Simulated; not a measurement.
The cost of calculations on InBi2S4Cl

The system is a crystal of composition InBi2S4Cl. A run at the HSE06 level (8 atoms, 4×4×2 k mesh) finished in 3.1 min, on 4 threads of an Arm Neoverse V1. Every run below took under five minutes.

Cell: 8 atoms, space group C2/m, edges of 6.492, 6.492 and 8.469 Å, angles of 113.8°, 113.8° and 35°, 23.21 Å³ per atom. Single points with forces, stress and bands on a path, run with an electronic-structure code. Settings: no spin polarisation. Each one ran with 4 threads of an Arm Neoverse V1.

Method  Basis        k mesh  Gap (eV)  Pressure (GPa)  Largest force (eV/Å)  Wall time
PBE     PAW, 420 eV  8×8×4   1.66      2.5             0.141                 21 s
r²SCAN  PAW, 500 eV  8×8×4   2.05      1.0             0.034                 37 s
HSE06   PAW, 420 eV  4×4×2   2.44      0.2             0.212                 3.1 min
PBE0    PAW, 420 eV  4×4×2   3.10      0.1             0.227                 2.9 min

No ratio to PBE is drawn for r²SCAN, HSE06 or PBE0, since the runs differ in settings.

Starting cell: 8 atoms, space group C2/m, edges of 6.467, 6.467 and 8.334 Å, angles of 113.1°, 113.1° and 35.2°, 22.89 Å³ per atom. Relaxation of cell and atoms, run with an electronic-structure code. Further output: fields on a grid. Settings: plane waves to 500 eV with PAW; a 6×6×4 k mesh; no spin polarisation. r²SCAN+rVV10 took 3.3 min on 4 threads of an Arm Neoverse V1. Result: relaxed volume 23.21 Å³/atom, gap 2.06 eV.

The HSE06 run was launched with:
    dft run input.yaml --threads 4 --pin off --max-ram 5529MiB --backend cpu --events-out ev --progress --plain --runs-dir out

Times are wall-clock times, each measured once on a host shared with other jobs, which makes it rough. The program was a development build of December 2026, and later builds may differ in speed. Gaps are read on the k mesh, which can miss the band edges. The results hold for the settings shown, and need not be converged.
